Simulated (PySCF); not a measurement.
# How long does PBE0 take for C7H10O?

C7H10O (SMILES C=CC1=COCCC1) has 18 atoms, and is taken here as neutral and with spin multiplicity 1. An NMR calculation at the PBE0/pcSseg-1 level (186 basis functions) took 34 s in PySCF, on 1 thread of an Arm Neoverse V1. Every run below took under a minute.

Neighbour distances: C–O 1.35 to 1.42 Å, C–C 1.33 to 1.53 Å, C–H 1.08 to 1.10 Å. NMR calculations, run with PySCF 2.14.0 (with in-house routines). Settings: pcSseg-1 (186 functions); density fitting. Each run used 1 thread of an Arm Neoverse V1.

| Method | Mean C shielding (ppm) | Mean H shielding (ppm) | HOMO–LUMO gap (eV) | Wall time | Notes |
| --- | --- | --- | --- | --- | --- |
| KT3 | 98.5 | 27.89 | 3.81 | 40 s |  |
| PBE0 | 94.9 | 27.78 | 5.67 | 34 s | also field gradients and fields on a grid |

No cost ratio is given, since the runs differ in settings.

Times are wall-clock times, each measured once on a host shared with other jobs, which makes it rough. Results belong to these settings; their convergence is not shown here.
